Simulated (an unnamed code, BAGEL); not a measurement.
# How long does r²SCAN take for CH7AlN?

CH7AlN (SMILES C[NH][AlH3-]) has 10 atoms, and is taken here with a charge of −1 and with spin multiplicity 3, which need not be its ground state. A run at the r²SCAN-D4/def2-SVPD level (120 basis functions) needed 3.3 s in the unnamed code, on 2 threads of an Intel Xeon Platinum 8375C (Ice Lake). Every run below took under ten seconds.

Neighbour distances include: Al–N 1.84 Å, C–N 1.44 Å, Al–H 1.62 to 1.63 Å, N–H 1.02 Å. Single point, run with the unnamed code. Settings: def2-SVPD (120 functions); unrestricted; no search from other starts. r²SCAN-D4 took 3.3 s on 2 threads of an Intel Xeon Platinum 8375C (Ice Lake). Result: energy −339.16864 hartree.

The highest filled level lies above zero in at least one run, where the extra charge is then held only by the finite basis.

Neighbour distances include: Al–N 1.84 Å, C–N 1.44 Å, Al–H 1.62 to 1.63 Å, N–H 1.02 Å. Single point, computed with BAGEL 1.2.2. Settings: cc-pVDZ (81 functions); unrestricted; density fitting with qzvpp-jkfit. HF took 1.9 s on 1 thread of an AMD EPYC 9R45 (Zen 5). Result: energy −338.14947 hartree.

The r²SCAN-D4/def2-SVPD run was launched with `dft run input.yaml --threads 2 --pin off --max-ram 4350MiB --events-out events.jsonl --progress --plain --runs-dir runs`.

Each time is the wall time of a single run on a shared host, where other jobs can slow it. The times of the unnamed code are those of a development build of December 2026. The results hold for the settings shown, and need not be converged.
